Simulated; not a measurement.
# The cost of calculations on C8H4N2

C8H4N2 (SMILES C#Cc1cncc(C#C)n1) has 14 atoms, and is taken here as neutral and with spin multiplicity 1. A run at the CCSD(T)/def2-SVP level (160 basis functions) finished in 2.8 min, on 2 threads of an Intel Xeon at 2.5 GHz (Skylake/Cascade Lake). Every run below took under five minutes.

Neighbour distances: C–N 1.33 to 1.34 Å, C–C 1.22 to 1.43 Å, C–H 1.07 to 1.10 Å. Single points, run with an electronic-structure code. Hardware for each run: 2 threads of an Intel Xeon at 2.5 GHz (Skylake/Cascade Lake).

| Method | Basis | Energy (hartree) | Correlation energy (hartree) | Wall time | Notes |
| --- | --- | --- | --- | --- | --- |
| MP2 | def2-TZVPP (366 functions) | −415.76869 | −1.60076 | 65 s | 10 frozen orbitals |
| CCSD(T) | def2-SVP (160 functions) | −415.12510 | −1.42009 | 2.8 min | 10 frozen orbitals |

No ratio is drawn from the two times, since the runs differ in settings.

Another geometry was used too. Neighbour distances: C–N 1.32 to 1.33 Å, C–C 1.20 to 1.42 Å, C–H 1.05 to 1.08 Å. Single point, computed with an electronic-structure code. Settings: def2-SVP (160 functions); no search from other starts. r²SCAN-D4 took 7.8 s on 2 threads of an Intel Xeon at 2.5 GHz (Skylake/Cascade Lake). Result: energy −416.05305 hartree, HOMO–LUMO gap 3.54 eV.

The CCSD(T)/def2-SVP run was launched with `dft run input.yaml --threads 2 --pin off --max-ram 5220MiB --events-out events.jsonl --progress --plain --runs-dir runs`.

Each time is the wall time of a single run on a shared host, where other jobs can slow it. The times of the program are those of a development build of December 2026. Unless noted, its times include a search for a lower state from other starts. Results belong to these settings; their convergence is not shown here.
